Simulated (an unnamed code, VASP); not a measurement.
# What r²SCAN and HSE06 cost for LiBr

The system is a periodic cell of composition LiBr. A run at the HSE06 level (64 atoms, 1×1×1 k mesh) needed 4.2 min in the unnamed code, on 8 threads of an Arm Neoverse N1.

Cell: 64 atoms, space group Fm-3m, edges of 10.823 Å, angles of 90°, 19.81 Å³ per atom. Single points with forces, populations and analysis of states, run with the unnamed code. Settings: a 1×1×1 k mesh; no spin polarisation. Hardware for each run: 8 threads of an Arm Neoverse N1.

| Method | Basis | Gap (eV) | Wall time |
| --- | --- | --- | --- |
| r²SCAN | PAW, 500 eV | 6.06 | 27 s |
| HSE06 | PAW, 420 eV | 6.40 | 4.2 min |

No ratio is drawn from the two times, since the runs differ in settings.

The cell is the same as above. Single point, computed with VASP 6.6.1. Settings: plane waves to 650 eV with PAW (Br, Li_sv); a 1×1×1 k mesh; no spin polarisation; HSE06 (PRECFOCK = Fast). Result: gap 6.39 eV, pressure 1.1 GPa.

The HSE06 (unnamed code) run was launched with `dft run in.yaml --threads 8 --pin off --max-ram 15200MiB --runs-dir r --events-out ev --progress --plain`.

Each time is the wall time of a single run on a shared host, where other jobs can slow it. The times of the unnamed code are those of a development build of December 2026. Gaps are read on the k mesh, which can miss the band edges. Results belong to these settings; their convergence is not shown here.
